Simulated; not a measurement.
# La5N: results and run times by method

The system is a crystal of composition La5N. A run at the r²SCAN level (12 atoms, 12×12×1 k mesh) finished in 92 s, on 1 thread of an Intel Xeon Platinum 8259CL (Cascade Lake). Every run below took under five minutes.

Cell: 12 atoms, space group P-3m1, edges of 3.734, 3.734 and 31.097 Å, angles of 90°, 90° and 120°, 31.29 Å³ per atom. Single points with forces and stress, computed with an electronic-structure code. Settings: no spin polarisation. Each one ran with 1 thread of an Intel Xeon Platinum 8259CL (Cascade Lake).

| Method | Basis | k mesh | Gap (eV) | Pressure (GPa) | Largest force (eV/Å) | Wall time |
| --- | --- | --- | --- | --- | --- | --- |
| PBE | PAW, 420 eV | 6×6×1 | none | 0.1 | 0.040 | 17 s |
| r²SCAN | PAW, 500 eV | 12×12×1 | none | 0.0 | 0.068 | 92 s |

No ratio is drawn from the two times, since the runs differ in settings.

The r²SCAN run was launched with `dft run input.yaml --threads 1 --pin off --max-ram 2560MiB --backend cpu --events-out ev --progress --plain --runs-dir out`.

Each time is the wall time of a single run on a shared host, where other jobs can slow it. The times of the program are those of a development build of December 2026. The results hold for the settings shown, and need not be converged.
